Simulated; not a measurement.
CH3AlS: results and run times by method

CH3AlS has 6 atoms, and is taken here as neutral and with spin multiplicity 1. A run at the CCSD(T)/def2-TZVPP level (157 basis functions) finished in 22 s, on 2 threads of an Arm Neoverse N1. Every run below took under a minute.

Neighbour distances include: Al–S 2.40 Å, C–S 1.64 Å, Al–C 1.96 Å, Al–H 1.58 Å. Single points, run with an electronic-structure code. Hardware for each run: 2 threads of an Arm Neoverse N1.

Method     Basis                       Energy (hartree)  Correlation energy (hartree)  HOMO–LUMO gap (eV)  Dipole (D)  Wall time  Notes
LDA        def2-TZVPP (157 functions)  −677.71737        –                             1.98                –           1.4 s
revPBE-D4  def2-TZVPP (157 functions)  −680.40207        –                             2.10                –           2.4 s
B97M-V     def2-TZVPP (157 functions)  −680.37273        –                             2.60                –           11 s
r²SCAN-D4  def2-TZVPP (157 functions)  −680.44515        –                             2.42                1.74        6.5 s      also forces
HSE06-D4   def2-TZVPP (157 functions)  −680.20546        –                             3.45                –           3.6 s
PBE0-D4    def2-TZVPP (157 functions)  −680.22150        –                             4.24                –           3.1 s
ωB97X-V    def2-TZVPP (157 functions)  −680.40967        –                             8.84                –           9.5 s
PBE-QIDH   def2-TZVPP (157 functions)  −680.03638        –                             –                   –           6.0 s      11 frozen orbitals
MP2        def2-QZVPP (287 functions)  −679.52002        −0.44124                      –                   –           15 s       11 frozen orbitals
RPA@PBE    def2-TZVPP (157 functions)  −679.74577        −0.72772                      –                   –           4.5 s      11 frozen orbitals
CCSD(T)    def2-TZVPP (157 functions)  −679.52752        −0.46885                      –                   –           22 s       11 frozen orbitals

With matching settings and hardware, PBE-QIDH/def2-TZVPP took about 4.5 times as long as LDA/def2-TZVPP, RPA@PBE/def2-TZVPP about 3.3 times and CCSD(T)/def2-TZVPP about 16 times. No ratio to LDA/def2-TZVPP is drawn for r²SCAN-D4/def2-TZVPP or MP2/def2-QZVPP, since the runs differ in settings.

The CCSD(T)/def2-TZVPP run was launched with:
    dft run in.yaml --threads 2 --pin off --events-out ev --progress --plain --max-ram 4352MiB

Each time is the wall time of a single run on a shared host, where other jobs can slow it. The times of the program are those of a development build of December 2026. Unless noted, its times include a search for a lower state from other starts. The results hold for the settings shown, and need not be converged.
